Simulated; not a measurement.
What PBE and PBE0 cost for C8H21NSn

C8H21NSn has 31 atoms, and is taken here with a charge of −1 and with spin multiplicity 2. A run at the PBE0-D4/def2-TZVP level (455 basis functions) finished in 92 s, on 4 threads of an Arm Neoverse V2. Every run below took under five minutes.

Neighbour distances include: Sn–N 2.07 Å, Sn–C 2.17 to 2.19 Å, C–N 1.45 Å, C–C 1.53 Å. Single points, computed with an electronic-structure code. Settings: def2-TZVP (455 functions); unrestricted; no search from other starts; core potential. Each one ran with 4 threads of an Arm Neoverse V2.

Method      Energy (hartree)  Wall time  Notes
PBE-D4      −586.12544        30 s       started from an earlier run
PBE0-D4     −586.18600        92 s
r²SCAN0-D4  −586.40720        3.4 min    started from an earlier run

No ratio to PBE-D4 is drawn for PBE0-D4 or r²SCAN0-D4, because of different settings or a start from an earlier run. The highest filled level lies above zero in at least one run, where the extra charge is then held only by the finite basis.

The PBE0-D4 run was launched with:
    dft run in.yaml --threads 4 --pin off --events-out ev --progress --plain --max-ram 6963MiB

Each time is the wall time of a single run on a shared host, where other jobs can slow it. The program was a development build of December 2026, and later builds may differ in speed. The results hold for the settings shown, and need not be converged.
